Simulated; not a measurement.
# What r²SCAN and PBE0 cost for CHBF2O

CHBF2O (SMILES O=CB(F)F) has 6 atoms, and is taken here as neutral and with spin multiplicity 3, which need not be its ground state. A run at the PBE0/def2-TZVPD level (203 basis functions) finished in 9.9 s, on 2 threads of an Intel Xeon at 2.5 GHz (Skylake/Cascade Lake). Every run below took under a minute.

Neighbour distances: C–O 1.21 Å, B–F 1.31 to 1.32 Å, B–C 1.60 Å, C–H 1.11 Å. Single point, run with an electronic-structure code. Settings: def2-TZVPD (203 functions); unrestricted. PBE0 took 9.9 s on 2 threads of an Intel Xeon at 2.5 GHz (Skylake/Cascade Lake). Result: energy −338.28185 hartree.

Another geometry was used too. Neighbour distances: C–O 1.20 Å, B–F 1.31 Å, B–C 1.61 Å, C–H 1.11 Å. Single point, run with an electronic-structure code. Settings: def2-SVP (75 functions); unrestricted; no search from other starts. r²SCAN-D4 took 2.8 s on 2 threads of an Intel Xeon at 2.5 GHz (Skylake/Cascade Lake). Result: energy −338.06612 hartree.

The PBE0/def2-TZVPD run was launched with `dft run input.yaml --threads 2 --pin off --max-ram 4350MiB --events-out events.jsonl --progress --plain --runs-dir runs`.

Each time is the wall time of a single run on a shared host, where other jobs can slow it. The times of the program are those of a development build of December 2026. Unless noted, its times include a search for a lower state from other starts. Results belong to these settings; their convergence is not shown here.
